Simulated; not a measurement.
# The cost of calculations on Si7C7

The system is a slab of composition Si7C7. A run at the r²SCAN+rVV10 level (14 atoms, 6×6×1 k mesh) needed 85 s, on 4 threads of an Intel Xeon 6975P-C (Granite Rapids).

Cell: 14 atoms, edges of 8.019, 8.019 and 21.940 Å, angles of 90°, 90° and 120°. Single points with forces, run with an electronic-structure code. Settings: a 6×6×1 k mesh; no spin polarisation.
- PBE (plane waves to 420 eV with PAW (an earlier set); also fields on a grid): 27 s on 4 threads of an AMD EPYC 7R43 (Zen 3); gap 2.68 eV, largest force 0.045 eV/Å
- r²SCAN+rVV10 (plane waves to 500 eV with PAW (an earlier set)): 85 s on 4 threads of an Intel Xeon 6975P-C (Granite Rapids); gap 2.97 eV, largest force 0.071 eV/Å

No cost ratio is given, since the runs differ in hardware and settings.

The r²SCAN+rVV10 run was launched with `dft run input.yaml --threads 4 --pin off --max-ram 12288MiB --backend cpu --events-out ev --progress --plain --runs-dir out`.

Each time is the wall time of a single run on a host shared with other jobs, which makes it rough. The times of the program are those of a development build of December 2026. Gaps lie between the cell's highest filled and lowest empty level on the k mesh. The results hold for the settings shown, and need not be converged.
